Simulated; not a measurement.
What HF and r²SCAN cost for CH3AlGaSi

CH3AlGaSi has 7 atoms, and is taken here as neutral and with spin multiplicity 2. A run at the r²SCAN-D4/def2-SVP level (97 basis functions) needed 3.6 s, on 2 threads of an Intel Xeon Platinum 8375C (Ice Lake). Every run below took under ten seconds.

Neighbour distances include: Ga–Si 2.80 Å, Ga–C 2.22 Å, Al–Si 2.51 Å, Si–C 1.90 Å. Single points, computed with an electronic-structure code. Settings: unrestricted. Hardware for each run: 2 threads of an Intel Xeon Platinum 8375C (Ice Lake).

Method     Basis                    Energy (hartree)  Wall time  Notes
r²SCAN-D4  def2-SVP (97 functions)  −2496.05207       3.6 s      no search from other starts
HF         STO-3G (44 functions)    −2464.62438       9.3 s

No cost ratio is given, since the runs differ in settings. ⟨S²⟩ of the unrestricted determinant reaches 1.78, against 0.75 for a pure spin state.

The r²SCAN-D4/def2-SVP run was launched with:
    dft run input.yaml --threads 2 --pin off --max-ram 4350MiB --events-out events.jsonl --progress --plain --runs-dir runs

Each time is the wall time of a single run on a host shared with other jobs, which makes it rough. The times of the program are those of a development build of December 2026. Unless noted, its times include a search for a lower state from other starts. Results belong to these settings; their convergence is not shown here.
